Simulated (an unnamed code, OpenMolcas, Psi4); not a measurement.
# Timings for CH5OSi: PBE, CCSD(T) and more

CH5OSi has 8 atoms, and is taken here as neutral and with spin multiplicity 2. A run at the CCSD(T)/def2-SVP level (71 basis functions) took 12 s in the unnamed code, on 1 thread of an Arm Neoverse N1.

Neighbour distances: Si–O 1.67 Å, C–O 1.41 Å, Si–H 1.49 to 1.51 Å, C–H 1.10 to 1.11 Å. Single points, computed with the unnamed code. Settings: def2-SVP (71 functions); unrestricted. Hardware for each run: 1 thread of an Arm Neoverse N1.

| Method | Energy (hartree) | Correlation energy (hartree) | Wall time | Notes |
| --- | --- | --- | --- | --- |
| PBE | −405.31998 | – | 3.9 s |  |
| r²SCAN | −405.52133 | – | 8.1 s |  |
| HF | −404.37092 | – | 1.1 s |  |
| B3LYP | −405.63644 | – | 4.8 s |  |
| PBE0-D4 | −405.36183 | – | 4.8 s |  |
| ωB97M-V | −405.52946 | – | 20 s |  |
| MP2 | −404.78274 | −0.41182 | 1.2 s | 7 frozen orbitals |
| CCSD(T) | −404.83226 | −0.46134 | 12 s | 7 frozen orbitals |

No ratio to PBE is drawn for the higher levels, because of different settings or searches for a lower state. MP2 gives 89 % of the correlation energy of CCSD(T).

Another geometry was used too. Neighbour distances: Si–O 1.75 Å, C–O 1.34 Å, Si–H 1.50 to 1.53 Å, C–H 1.10 to 1.11 Å. Single points, computed with Psi4 1.11. Settings: aug-cc-pVDZ (118 functions); unrestricted.

| Method | Energy (hartree) | Correlation energy (hartree) | Dipole (D) | Notes |
| --- | --- | --- | --- | --- |
| BHLYP | −405.72111 | – | 1.57 | also forces |
| DSD-PBEP86 | −405.27445 | – | – | 7 frozen orbitals; density fitting for correlation |
| MP3 | −405.01291 | −0.46988 | – | 7 frozen orbitals |

No ratio to BHLYP is drawn for DSD-PBEP86 or MP3, since the runs differ in hardware and settings.

Another geometry was used too. Neighbour distances: Si–O 1.64 Å, C–O 1.41 Å, Si–H 1.49 to 1.50 Å, C–H 1.09 to 1.10 Å. Single points with forces, run with OpenMolcas 26.06. Settings: unrestricted. Each one ran with 1 thread of an Arm Neoverse V2.

| Method | Basis | Energy (hartree) | Dipole (D) |
| --- | --- | --- | --- |
| SVWN5 | def2-SVPD (107 functions) | −403.52958 | 1.25 |
| TPSS | def2-TZVP (129 functions) | −405.90028 | 1.27 |
| B3LYP | def2-TZVP (129 functions) | −405.88271 | 1.25 |

The CCSD(T)/def2-SVP run was launched with `dft run input.yaml --threads 1 --pin off --max-ram 3480MiB --events-out events.jsonl --progress --plain --runs-dir runs`.

Times are wall-clock times, each measured once on a host shared with other jobs, which makes it rough. The times of the unnamed code are those of a development build of December 2026. Unless noted, its times include a search for a lower state from other starts. The results hold for the settings shown, and need not be converged.
